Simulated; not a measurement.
# The cost of calculations on Ti3Sb2Se3

The system is a crystal of composition Ti3Sb2Se3. A run at the r²SCAN level (8 atoms, 12×12×2 k mesh) needed 53 s, on 1 thread of an Intel Xeon at 2.7 GHz.

Cell: 8 atoms, space group P-3m1, edges of 3.550, 3.550 and 16.707 Å, angles of 90°, 90° and 120°, 22.79 Å³ per atom. Single points with forces and stress, computed with an electronic-structure code. Settings: no spin polarisation. Each one ran with 1 thread of an Intel Xeon at 2.7 GHz.
- PBE (plane waves to 420 eV with PAW; 6×6×2 mesh): 11 s; no gap, pressure 0.1 GPa, largest force 0.030 eV/Å
- r²SCAN (plane waves to 500 eV with PAW; 12×12×2 mesh): 53 s; no gap, pressure −0.6 GPa, largest force 0.252 eV/Å

No cost ratio is given, since the runs differ in settings.

The r²SCAN run was launched with `dft run input.yaml --threads 1 --pin off --max-ram 2560MiB --backend cpu --events-out ev --progress --plain --runs-dir out`.

Times are wall-clock times, each measured once on a host shared with other jobs, which makes it rough. The program was a development build of December 2026, and later builds may differ in speed. The results hold for the settings shown, and need not be converged.
